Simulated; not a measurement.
# RuB3: results and run times by method

The system is a crystal of composition RuB3. A run at the r²SCAN level (4 atoms, 18×18×10 k mesh) needed 2.0 min, on 1 thread of an Arm Neoverse V1. Every run below took under five minutes.

Cell: 4 atoms, space group P-6m2, edges of 2.894, 2.894 and 4.572 Å, angles of 90°, 90° and 120°, 8.29 Å³ per atom. Single points with forces, stress, bands on a path, DOS, Bader charges, populations and fields on a grid, computed with an electronic-structure code. Settings: an 18×18×10 k mesh; no spin polarisation. Each run used 1 thread of an Arm Neoverse V1.

| Method | Basis | Gap (eV) | Pressure (GPa) | Wall time |
| --- | --- | --- | --- | --- |
| PBE | PAW, 420 eV | none | 0.0 | 79 s |
| r²SCAN | PAW, 500 eV | none | −2.8 | 2.0 min |

No cost ratio is given, since the runs differ in settings.

The r²SCAN run was launched with `dft run input.yaml --threads 1 --pin off --max-ram 2560MiB --backend cpu --events-out ev --progress --plain --runs-dir out`.

Times are wall-clock times, each measured once on a host shared with other jobs, which makes it rough. The program was a development build of December 2026, and later builds may differ in speed. The results hold for the settings shown, and need not be converged.
